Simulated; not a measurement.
# Li32Nb2H30: results and run times by method

The system is a supercell of composition Li32Nb2H30. A run at the HSE06 level (64 atoms, 1×1×1 shifted k mesh) finished in 9.4 s, on one NVIDIA GB300 GPU and 8 threads of an Arm Neoverse V2.

Cell: 64 atoms, edges of 7.960 Å, angles of 90°, 7.88 Å³ per atom. Single points with forces, populations and analysis of states, run with an electronic-structure code. Settings: a 1×1×1 shifted k mesh; no spin polarisation; symmetry off. Hardware for each run: one NVIDIA GB300 GPU and 8 threads of an Arm Neoverse V2.
- r²SCAN (plane waves to 500 eV with PAW): 3.0 s; gap 0.86 eV, largest force 0.147 eV/Å
- HSE06 (plane waves to 420 eV with PAW): 9.4 s; largest force 0.132 eV/Å

No cost ratio is given, since the runs differ in settings. At one k point in this cell, the results of HSE06 may be off.

The HSE06 run was launched with `dft run in.yaml --threads 8 --pin off --max-ram 118750MiB --runs-dir r --events-out ev --progress --plain --backend cuda --devices 0,`.

Times are wall-clock times, each measured once on a shared host, where other jobs can slow it. Other jobs may have used the GPU too. The program was a development build of December 2026, and later builds may differ in speed. Gaps lie between the cell's highest filled and lowest empty level on the k mesh. The 1×1×1 mesh is coarse, and a denser one would cost more. Results belong to these settings; their convergence is not shown here.
